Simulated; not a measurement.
# C6H9NO at 2 levels of theory: results, times and hardware

C6H9NO (SMILES COC1CCC1C#N) has 17 atoms, and is taken here as neutral and with spin multiplicity 3, which need not be its ground state. A run at the PBE0/def2-SVPD level (235 basis functions) needed 1.8 min, on 2 threads of an Intel Xeon at 2.5 GHz (Skylake/Cascade Lake).

Neighbour distances: C–O 1.39 to 1.41 Å, C–N 1.16 Å, C–C 1.46 to 1.58 Å, C–H 1.10 to 1.11 Å. Single point, run with an electronic-structure code. Settings: def2-SVPD (235 functions); unrestricted. PBE0 took 1.8 min on 2 threads of an Intel Xeon at 2.5 GHz (Skylake/Cascade Lake). Result: energy −363.08152 hartree.

Another geometry was used too. Neighbour distances: C–O 1.39 to 1.41 Å, C–N 1.15 Å, C–C 1.43 to 1.56 Å, C–H 1.09 to 1.10 Å. Single point, run with an electronic-structure code. Settings: def2-SVP (157 functions); unrestricted; no search from other starts. r²SCAN-D4 took 20 s on 2 threads of an Intel Xeon at 2.5 GHz (Skylake/Cascade Lake). Result: energy −363.26187 hartree.

The PBE0/def2-SVPD run was launched with `dft run input.yaml --threads 2 --pin off --max-ram 5220MiB --events-out events.jsonl --progress --plain --runs-dir runs`.

Times are wall-clock times, each measured once on a shared host, where other jobs can slow it. The times of the program are those of a development build of December 2026. Unless noted, its times include a search for a lower state from other starts. The results hold for the settings shown, and need not be converged.
